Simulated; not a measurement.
# C6H6BOP at 2 levels of theory: results, times and hardware

C6H6BOP (SMILES Bc1cccc(C=O)p1) has 15 atoms, and is taken here as neutral and with spin multiplicity 1. A run at the r²SCAN-D4/def2-SVP level (160 basis functions) needed 3.6 s, on 2 threads of an Arm Neoverse V2. Every run below took under ten seconds.

Neighbour distances include: C–P 1.76 Å, C–O 1.21 Å, C–C 1.38 to 1.46 Å, B–C 1.55 Å. Single points, run with an electronic-structure code. Each run used 2 threads of an Arm Neoverse V2.
- r²SCAN-D4 (def2-SVP, 160 functions; no search from other starts): 3.6 s; energy −673.06706 hartree, HOMO–LUMO gap 2.78 eV
- HF (STO-3G, 55 functions): 0.34 s; energy −662.98476 hartree

No ratio is drawn from the two times, since the runs differ in settings.

The r²SCAN-D4/def2-SVP run was launched with `dft run input.yaml --threads 2 --pin off --max-ram 5220MiB --events-out events.jsonl --progress --plain --runs-dir runs`.

Each time is the wall time of a single run on a shared host, where other jobs can slow it. The program was a development build of December 2026, and later builds may differ in speed. Unless noted, its times include a search for a lower state from other starts. Results belong to these settings; their convergence is not shown here.
